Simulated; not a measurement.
# The cost of calculations on Al2NHF2

Al2NHF2 (SMILES [F][Al-]1([F])[NH][Al+]1) has 6 atoms, and is taken here as neutral and with spin multiplicity 1. A run at the r²SCAN-D4/def2-SVP level (83 basis functions) took 4.8 s, on 1 thread of an Arm Neoverse N1. Every run below took under ten seconds.

Neighbour distances: Al–Al 2.60 Å, Al–F 1.65 Å, Al–N 1.77 to 1.84 Å, N–H 1.01 Å. Single points, computed with an electronic-structure code. Each run used 1 thread of an Arm Neoverse N1.
- r²SCAN-D4 (def2-SVP, 83 functions; no search from other starts): 4.8 s; energy −739.55689 hartree, HOMO–LUMO gap 2.95 eV
- HF (STO-3G, 34 functions): 0.33 s; energy −728.49465 hartree

No ratio is drawn from the two times, since the runs differ in settings.

The r²SCAN-D4/def2-SVP run was launched with `dft run input.yaml --threads 1 --pin off --max-ram 2610MiB --events-out events.jsonl --progress --plain --runs-dir runs`.

Each time is the wall time of a single run on a shared host, where other jobs can slow it. The program was a development build of December 2026, and later builds may differ in speed. Unless noted, its times include a search for a lower state from other starts. Results belong to these settings; their convergence is not shown here.
